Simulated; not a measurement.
# Timings for C2H2LiP: HF and r²SCAN

C2H2LiP has 6 atoms, and is taken here with a charge of +1 and with spin multiplicity 2. A run at the r²SCAN-D4/def2-SVP level (65 basis functions) needed 1.8 s, on 2 threads of an Arm Neoverse V2. Every run below took under ten seconds.

Neighbour distances: C–P 1.60 Å, C–C 1.35 Å, Li–C 2.18 to 2.36 Å, C–H 1.09 Å. Single points, computed with an electronic-structure code. Settings: unrestricted. Each one ran with 2 threads of an Arm Neoverse V2.
- r²SCAN-D4 (def2-SVP, 65 functions; no search from other starts): 1.8 s; energy −425.74929 hartree
- HF (STO-3G, 26 functions): 0.14 s; energy −420.01305 hartree

No ratio is drawn from the two times, since the runs differ in settings. ⟨S²⟩ of the unrestricted determinant reaches 1.46, against 0.75 for a pure spin state.

The r²SCAN-D4/def2-SVP run was launched with `dft run input.yaml --threads 2 --pin off --max-ram 4350MiB --events-out events.jsonl --progress --plain --runs-dir runs`.

Times are wall-clock times, each measured once on a host shared with other jobs, which makes it rough. The times of the program are those of a development build of December 2026. Unless noted, its times include a search for a lower state from other starts. Results belong to these settings; their convergence is not shown here.
